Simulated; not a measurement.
# Ge62Sb: results and run times by method

The system is a supercell of composition Ge62Sb with a charge of +1 per cell. A run at the HSE06 level (63 atoms, 1×1×1 shifted k mesh) took 72 s, on one NVIDIA H100 GPU and 4 threads of an AMD EPYC 7R13 (Zen 3). Every run below took under five minutes.

Cell: 63 atoms, edges of 11.351 Å, angles of 90°, 23.22 Å³ per atom. Single point with forces, populations and analysis of states, computed with an electronic-structure code. Settings: plane waves to 420 eV with PAW; a 1×1×1 shifted k mesh; no spin polarisation; symmetry off. HSE06 took 72 s on one NVIDIA H100 GPU and 4 threads of an AMD EPYC 7R13 (Zen 3). Result: largest force 0.171 eV/Å.

At one k point in this cell, the results of HSE06 may be off.

Starting cell: 63 atoms, edges of 11.351 Å, angles of 90°, 23.22 Å³ per atom. Its atoms' positions may differ from those above. Relaxation of the atoms, computed with an electronic-structure code. Further output: populations and fields on a grid. Settings: plane waves to 420 eV with PAW; a 1×1×1 shifted k mesh; no spin polarisation; symmetry off. PBEsol took 25 s on one NVIDIA H100 GPU and 4 threads of an AMD EPYC 7R13 (Zen 3). Result: gap 0.57 eV.

The HSE06 run was launched with `dft run in.yaml --threads 4 --pin off --max-ram 38950MiB --runs-dir r --events-out ev --progress --plain --backend cuda --devices 0, --max-vram 37GiB`.

Each time is the wall time of a single run on a shared host, where other jobs can slow it. Other jobs may have used the GPU too. The program was a development build of December 2026, and later builds may differ in speed. Gaps lie between the cell's highest filled and lowest empty level on the k mesh. Results belong to these settings; their convergence is not shown here.
